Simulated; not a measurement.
# How long does r²SCAN take for Li2SiS3?

The system is a crystal of composition Li2SiS3. A relaxation of cell and atoms at the r²SCAN+rVV10 level (6 atoms, 6×6×4 k mesh) finished in 2.8 min, on 2 threads of an Intel Xeon Platinum 8581C (Emerald Rapids).

Starting cell: 6 atoms, space group Pm, edges of 4.397, 3.445 and 7.063 Å, angles of 90°, 88.1° and 90°, 17.82 Å³ per atom. Relaxation of cell and atoms, computed with an electronic-structure code. Settings: plane waves to 500 eV with PAW; a 6×6×4 k mesh; no spin polarisation. r²SCAN+rVV10 took 2.8 min on 2 threads of an Intel Xeon Platinum 8581C (Emerald Rapids). Result: relaxed volume 18.15 Å³/atom, no gap.

Starting cell: 6 atoms, edges of 4.218, 3.703 and 7.486 Å, angles of 90°, 90.1° and 90°, 19.49 Å³ per atom. Relaxation of cell and atoms, run with an electronic-structure code. Further output: fields on a grid. Settings: plane waves to 420 eV with PAW; a 6×6×4 k mesh; no spin polarisation. PBEsol took 64 s on 2 threads of an Intel Xeon Platinum 8581C (Emerald Rapids). Result: relaxed volume 17.82 Å³/atom, no gap.

The r²SCAN+rVV10 run was launched with `dft run input.yaml --threads 2 --pin off --max-ram 2211MiB --backend cpu --events-out ev --progress --plain --runs-dir out`.

Each time is the wall time of a single run on a host shared with other jobs, which makes it rough. The times of the program are those of a development build of December 2026. Results belong to these settings; their convergence is not shown here.
